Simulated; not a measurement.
# C4H9Al at 8 levels of theory: results, times and hardware

C4H9Al (SMILES C[CH]1[CH2][Al]1[CH3]) has 14 atoms, and is taken here as neutral and with spin multiplicity 1. A run at the CCSD(T)/def2-TZVPP level (292 basis functions) finished in 3.7 min, on 4 threads of an Arm Neoverse V1.

Neighbour distances: Al–C 1.91 to 1.94 Å, C–C 1.51 to 1.59 Å, C–H 1.09 to 1.10 Å. Single points, run with an electronic-structure code. Each run used 4 threads of an Arm Neoverse V1.

| Method | Basis | Energy (hartree) | Correlation energy (hartree) | HOMO–LUMO gap (eV) | Dipole (D) | Wall time | Notes |
| --- | --- | --- | --- | --- | --- | --- | --- |
| PBE-D4 | def2-TZVPP (292 functions) | −399.92907 | – | 2.88 | 1.67 | 3.1 s | also forces |
| r²SCAN-D4 | def2-TZVPP (292 functions) | −400.15737 | – | 3.37 | 1.75 | 5.5 s | also forces |
| PBE0-D4 | def2-TZVPP (292 functions) | −399.97864 | – | 4.75 | – | 3.5 s |  |
| ωB97M-V | def2-TZVPP (292 functions) | −400.17236 | – | 8.45 | 1.89 | 14 s | also forces |
| ωB97X-V | def2-TZVPP (292 functions) | −400.19706 | – | 8.91 | – | 9.5 s |  |
| B2PLYP | def2-TZVPP (292 functions) | −400.01021 | – | – | – | 6.5 s | 9 frozen orbitals |
| MP2 | def2-QZVPP (568 functions) | −399.46813 | −0.82473 | – | – | 39 s | 9 frozen orbitals |
| CCSD(T) | def2-TZVPP (292 functions) | −399.48991 | −0.86070 | – | – | 3.7 min | 9 frozen orbitals |

At the same numerical settings on the same kind of machine, r²SCAN-D4/def2-TZVPP took about 1.8 times as long as PBE-D4/def2-TZVPP, and ωB97M-V/def2-TZVPP about 4.3 times. No ratio to PBE-D4/def2-TZVPP is drawn for the other higher levels, since the runs differ in settings.

The CCSD(T)/def2-TZVPP run was launched with `dft run in.yaml --threads 4 --pin off --events-out ev --progress --plain --max-ram 10444MiB`.

Times are wall-clock times, each measured once on a host shared with other jobs, which makes it rough. The program was a development build of December 2026, and later builds may differ in speed. Unless noted, its times include a search for a lower state from other starts. Results belong to these settings; their convergence is not shown here.
